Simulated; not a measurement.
Timings for B4As4H16: PBE, PBE0 and more

B4As4H16 has 24 atoms, and is taken here with a charge of +1 and with spin multiplicity 2. A run at the PBE0-D4/def2-SVP level (264 basis functions) took 57 s, on 4 threads of an Arm Neoverse V2. Every run below took under a minute.

Neighbour distances: B–As 2.06 Å, As–H 1.52 Å, B–H 1.22 Å. Single points, run with an electronic-structure code. Settings: unrestricted; no search from other starts. Hardware for each run: 4 threads of an Arm Neoverse V2.

Method      Basis                     Energy (hartree)  Wall time  Notes
PBE-D4      def2-SVP (264 functions)  −9049.52582       15 s       started from an earlier run
HSE06       6-31G* (216 functions)    −9128.78190       30 s       scalar-relativistic
PBE0-D4     def2-SVP (264 functions)  −9049.82380       57 s
r²SCAN0-D4  def2-SVP (264 functions)  −9050.89206       42 s       started from an earlier run

No ratio to PBE-D4/def2-SVP is drawn for HSE06/6-31G*, PBE0-D4/def2-SVP or r²SCAN0-D4/def2-SVP, because of different settings or a start from an earlier run.

The PBE0-D4/def2-SVP run was launched with:
    dft run in.yaml --threads 4 --pin off --events-out ev --progress --plain --max-ram 6963MiB

Times are wall-clock times, each measured once on a shared host, where other jobs can slow it. The times of the program are those of a development build of December 2026. The results hold for the settings shown, and need not be converged.
